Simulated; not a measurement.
# What PBE and r²SCAN cost for SrHfO3

The system is a crystal of composition SrHfO3. A run at the r²SCAN level (20 atoms, 4×4×3 k mesh) needed 63 s, on 1 thread of an Intel Xeon Platinum 8488C (Sapphire Rapids). Every run below took under ten minutes.

Cell: 20 atoms, space group Cmcm, edges of 5.788, 5.788 and 8.180 Å, angles of 90°, 90° and 90.2°, 13.70 Å³ per atom. Single points with forces, stress, populations and field gradients, run with an electronic-structure code. Settings: a 4×4×3 k mesh. Each one ran with 1 thread of an Intel Xeon Platinum 8488C (Sapphire Rapids).

| Method | Basis | Gap (eV) | Pressure (GPa) | Largest force (eV/Å) | Wall time | Notes |
| --- | --- | --- | --- | --- | --- | --- |
| PBE+SOC | fully relativistic PAW, 420 eV | 4.01 | 3.2 | 0.009 | 6.2 min | noncollinear spin |
| r²SCAN | PAW, 500 eV | 4.60 | −0.5 | 0.099 | 63 s | no spin polarisation |

No ratio is drawn from the two times, since the runs differ in settings.

The r²SCAN run was launched with `dft run input.yaml --threads 1 --pin off --max-ram 3072MiB --backend cpu --events-out ev --progress --plain --runs-dir out`.

Times are wall-clock times, each measured once on a shared host, where other jobs can slow it. The times of the program are those of a development build of December 2026. With spin, its times can include a search for a lower state. Gaps are read on the k mesh, which can miss the band edges. The results hold for the settings shown, and need not be converged.
